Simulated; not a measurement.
# Timings for CHAlB: r²SCAN, CCSD(T) and more

CHAlB (SMILES [b]1[cH][Al+]1) has 4 atoms, and is taken here with a charge of +1 and with spin multiplicity 1. A run at the CCSD(T)/def2-TZVPP level (118 basis functions) finished in 4.8 s, on 1 thread of an Arm Neoverse V2. Every run below took under ten seconds.

Neighbour distances: Al–C 1.94 Å, Al–B 1.95 Å, B–C 1.42 Å, C–H 1.10 Å. Single points, run with an electronic-structure code. Each run used 1 thread of an Arm Neoverse V2.

| Method | Basis | Energy (hartree) | Correlation energy (hartree) | HOMO–LUMO gap (eV) | Wall time | Notes |
| --- | --- | --- | --- | --- | --- | --- |
| PBE0 | def2-TZVPD (126 functions) | −305.35868 | – | 3.18 | 2.3 s | also forces |
| CCSD(T) | def2-TZVPP (118 functions) | −304.97608 | −0.34798 | – | 4.8 s | 7 frozen orbitals |

No ratio is drawn from the two times, since the runs differ in settings.

Another geometry was used too. Neighbour distances: Al–C 2.06 Å, Al–B 2.03 Å, B–C 1.37 Å, C–H 1.08 Å. Single point, run with an electronic-structure code. Settings: def2-SVP (51 functions); no search from other starts. r²SCAN-D4 took 0.96 s on 1 thread of an Arm Neoverse V2. Result: energy −305.32926 hartree.

The CCSD(T)/def2-TZVPP run was launched with `dft run input.yaml --threads 1 --pin off --max-ram 2610MiB --events-out events.jsonl --progress --plain --runs-dir runs`.

Times are wall-clock times, each measured once on a shared host, where other jobs can slow it. The program was a development build of December 2026, and later builds may differ in speed. Unless noted, its times include a search for a lower state from other starts. Results belong to these settings; their convergence is not shown here.
